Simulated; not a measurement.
# Timings for CH5B3: PBE, CCSD(T) and more

CH5B3 has 9 atoms, and is taken here as neutral and with spin multiplicity 1. A run at the CCSD(T)/def2-TZVPP level (194 basis functions) needed 37 s, on 2 threads of an Arm Neoverse V1.

Neighbour distances: B–C 1.40 to 1.47 Å, B–B 1.60 to 1.86 Å, C–H 1.07 Å, B–H 1.19 to 1.25 Å. Single points, run with an electronic-structure code. Settings: def2-TZVPP (194 functions). Hardware for each run: 2 threads of an Arm Neoverse V1.
- PBE-D4: 2.0 s; energy −115.45846 hartree
- r²SCAN-D4: 3.6 s; energy −115.56339 hartree
- B3LYP-D4: 2.7 s; energy −115.66349 hartree
- PBE0-D4: 2.6 s; energy −115.48370 hartree, HOMO–LUMO gap 7.12 eV
- ωB97M-V: 8.0 s; energy −115.57042 hartree
- CCSD(T) (4 frozen orbitals): 37 s; energy −115.33057 hartree, correlation energy −0.54104 hartree

At the same numerical settings on the same kind of machine, r²SCAN-D4 took about 1.8 times as long as PBE-D4, ωB97M-V about 4.1 times and CCSD(T) about 19 times.

The CCSD(T) run was launched with `dft run in.yaml --threads 2 --pin off --events-out ev --progress --plain --max-ram 4352MiB`.

Times are wall-clock times, each measured once on a shared host, where other jobs can slow it. The times of the program are those of a development build of December 2026. Unless noted, its times include a search for a lower state from other starts. The results hold for the settings shown, and need not be converged.
